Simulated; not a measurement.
# CH4KNS at 3 levels of theory: results, times and hardware

CH4KNS has 8 atoms, and is taken here as neutral and with spin multiplicity 1. A run at the CCSD(T)/def2-TZVP level (156 basis functions) took 35 s, on 2 threads of an Arm Neoverse V1. Every run below took under a minute.

Neighbour distances include: K–S 2.84 Å, K–N 3.11 Å, K–C 3.41 Å, C–S 1.80 Å. Single points, run with an electronic-structure code. Each one ran with 2 threads of an Arm Neoverse V1.

| Method | Basis | Energy (hartree) | Wall time | Notes |
| --- | --- | --- | --- | --- |
| r²SCAN-D4 | def2-SVP (90 functions) | −1093.02259 | 2.4 s | no search from other starts |
| HF | STO-3G (36 functions) | −1079.73867 | 0.16 s |  |

No cost ratio is given, since the runs differ in settings.

Another geometry was used too. Neighbour distances include: K–S 2.87 Å, K–N 2.72 Å, K–C 3.14 Å, C–S 1.83 Å. Single point, computed with an electronic-structure code. Settings: def2-TZVP (156 functions). CCSD(T) (12 frozen orbitals) took 35 s on 2 threads of an Arm Neoverse V1. Result: energy −1092.20496 hartree, correlation energy −0.79482 hartree.

The CCSD(T)/def2-TZVP run was launched with `dft run input.yaml --threads 2 --pin off --max-ram 4350MiB --events-out events.jsonl --progress --plain --runs-dir runs`.

Times are wall-clock times, each measured once on a host shared with other jobs, which makes it rough. The program was a development build of December 2026, and later builds may differ in speed. Unless noted, its times include a search for a lower state from other starts. Results belong to these settings; their convergence is not shown here.
